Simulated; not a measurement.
# How long does CCSD(T) take for C2H2Te?

C2H2Te has 5 atoms, and is taken here with a charge of +1 and with spin multiplicity 2. A run at the CCSD(T)/def2-TZVPP level (140 basis functions) finished in 2.0 min, on 2 threads of an Arm Neoverse V1. Every run below took under five minutes.

Neighbour distances: C–Te 2.02 Å, C–C 1.20 Å, Te–H 1.66 Å, C–H 1.07 Å. Single points, run with an electronic-structure code. Settings: unrestricted; core potential. Each run used 2 threads of an Arm Neoverse V1.

| Method | Basis | Energy (hartree) | Correlation energy (hartree) | Wall time | Notes |
| --- | --- | --- | --- | --- | --- |
| PBE-D4 | def2-TZVPP (140 functions) | −344.96215 | – | 3.5 s |  |
| r²SCAN-D4 | def2-TZVPP (140 functions) | −345.12245 | – | 7.0 s |  |
| B3LYP-D4 | def2-TZVPP (140 functions) | −345.16239 | – | 3.8 s |  |
| PBE0-D4 | def2-TZVPP (140 functions) | −344.97779 | – | 3.5 s |  |
| ωB97M-V | def2-TZVPP (140 functions) | −345.00166 | – | 13 s |  |
| B2PLYP | def2-TZVPP (140 functions) | −344.82134 | – | 9.5 s | 6 frozen orbitals |
| MP2 | def2-QZVPP (256 functions) | −344.46309 | −0.89411 | 37 s | 6 frozen orbitals |
| CCSD(T) | def2-TZVPP (140 functions) | −344.31308 | −0.74923 | 2.0 min | 6 frozen orbitals |

No ratio to PBE-D4/def2-TZVPP is drawn for the higher levels, because of different settings or searches for a lower state. ⟨S²⟩ of the unrestricted determinant reaches 0.91, against 0.75 for a pure spin state.

The CCSD(T)/def2-TZVPP run was launched with `dft run in.yaml --threads 2 --pin off --events-out ev --progress --plain --max-ram 4352MiB`.

Times are wall-clock times, each measured once on a host shared with other jobs, which makes it rough. The program was a development build of December 2026, and later builds may differ in speed. Unless noted, its times include a search for a lower state from other starts. The results hold for the settings shown, and need not be converged.
